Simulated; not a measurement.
What r²SCAN and CCSD(T) cost for C7H6OS

C7H6OS (SMILES OC=C1C=CC1C=C=S) has 15 atoms, and is taken here as neutral and with spin multiplicity 1. A run at the CCSD(T)/def2-SVP level (160 basis functions) took 48 s, on 2 threads of an AMD EPYC 9R45 (Zen 5).

Neighbour distances include: C–S 1.57 Å, C–O 1.36 Å, C–C 1.33 to 1.55 Å, O–H 0.98 Å. Single points, computed with an electronic-structure code. Each one ran with 2 threads of an AMD EPYC 9R45 (Zen 5).

Method   Basis                       Energy (hartree)  Correlation energy (hartree)  Wall time  Notes
MP2      def2-TZVPP (374 functions)  −742.46445        −1.50598                      14 s       13 frozen orbitals
CCSD(T)  def2-SVP (160 functions)    −741.76917        −1.33612                      48 s       13 frozen orbitals

No ratio is drawn from the two times, since the runs differ in settings.

Another geometry was used too. Neighbour distances include: C–S 1.56 Å, C–O 1.35 Å, C–C 1.30 to 1.53 Å, O–H 0.97 Å. Single point, computed with an electronic-structure code. Settings: def2-SVP (160 functions); no search from other starts. r²SCAN-D4 took 2.2 s on 2 threads of an AMD EPYC 9R45 (Zen 5). Result: energy −743.03988 hartree, HOMO–LUMO gap 2.33 eV.

The CCSD(T)/def2-SVP run was launched with:
    dft run input.yaml --threads 2 --pin off --max-ram 5220MiB --events-out events.jsonl --progress --plain --runs-dir runs

Each time is the wall time of a single run on a host shared with other jobs, which makes it rough. The times of the program are those of a development build of December 2026. Unless noted, its times include a search for a lower state from other starts. The results hold for the settings shown, and need not be converged.
